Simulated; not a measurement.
# How long does B2PLYP take for AuAl?

AuAl (SMILES [Al][Au]) has 2 atoms, and is taken here as neutral and with spin multiplicity 1. A geometry optimisation at the B2PLYP/def2-TZVPP level (98 basis functions) needed 17 s, on 2 threads of an Arm Neoverse V1. Every run below took under a minute.

Neighbour distances at the start: Au–Al 2.37 Å. Geometry optimisations, computed with an electronic-structure code. Settings: def2-TZVPP (98 functions); core potential. Each one ran with 2 threads of an Arm Neoverse V1.

| Method | Energy (hartree) | Dipole (D) | Wall time | Notes |
| --- | --- | --- | --- | --- |
| r²SCAN-D4 | −378.22056 | 1.16 | 8.8 s |  |
| B3LYP-D4 | −378.27053 | 1.57 | 5.7 s |  |
| B2PLYP | −377.94036 | – | 17 s | 5 frozen orbitals |

No ratio to r²SCAN-D4 is drawn for B3LYP-D4 or B2PLYP, because of possibly different numbers of steps.

Neighbour distances at the start: Au–Al 2.39 Å. Geometry optimisations, run with an electronic-structure code. Settings: def2-SVP (50 functions); core potential. Each one ran with 1 thread of an Intel Xeon 6975P-C (Granite Rapids).

| Method | Energy (hartree) | Dipole (D) | Wall time |
| --- | --- | --- | --- |
| LDA | −376.86393 | 1.66 | 1.2 s |
| HF | −376.62913 | 0.24 | 1.9 s |

No cost ratio is given, because of possibly different numbers of steps.

The B2PLYP/def2-TZVPP run was launched with `dft run input.yaml --threads 2 --pin off --max-ram 5120MiB --backend cpu --events-out ev --progress --plain --runs-dir out`.

Times are wall-clock times, each measured once on a shared host, where other jobs can slow it. The times of the program are those of a development build of December 2026. Unless noted, its times include a search for a lower state from other starts. The results hold for the settings shown, and need not be converged.
